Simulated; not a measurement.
# C21H26 at 4 levels of theory: results, times and hardware

C21H26 has 47 atoms, and is taken here with a charge of +1 and with spin multiplicity 2. A run at the B2GP-PLYP/cc-pVDZ level (424 basis functions) needed 14 s, on one NVIDIA H100 GPU and 2 threads of an AMD EPYC 7R13 (Zen 3).

Neighbour distances: C–C 1.40 to 1.54 Å, C–H 1.10 to 1.11 Å. Single points, computed with an electronic-structure code. Settings: unrestricted; no search from other starts; density fitting. Hardware for each run: one NVIDIA H100 GPU and 2 threads of an AMD EPYC 7R13 (Zen 3).
- PBE-D4 (def2-TZVP, 807 functions; started from an earlier run): 12 s; energy −814.88220 hartree
- PBE0-D4 (def2-TZVP, 807 functions): 15 s; energy −814.97533 hartree
- ωB97M-V (def2-TZVP, 807 functions; started from an earlier run): 50 s; energy −815.53376 hartree
- B2GP-PLYP (cc-pVDZ, 424 functions; 21 frozen orbitals): 14 s; energy −814.54232 hartree

No ratio to PBE-D4/def2-TZVP is drawn for PBE0-D4/def2-TZVP, ωB97M-V/def2-TZVP or B2GP-PLYP/cc-pVDZ, because of different settings or a start from an earlier run.

The B2GP-PLYP/cc-pVDZ run was launched with `dft run in.yaml --threads 2 --pin off --events-out ev --progress --plain --max-ram 32768MiB --backend cuda --devices 0, --max-vram 18GiB`.

Times are wall-clock times, each measured once on a host shared with other jobs, which makes it rough. Other jobs may have used the GPU too. The program was a development build of December 2026, and later builds may differ in speed. Results belong to these settings; their convergence is not shown here.
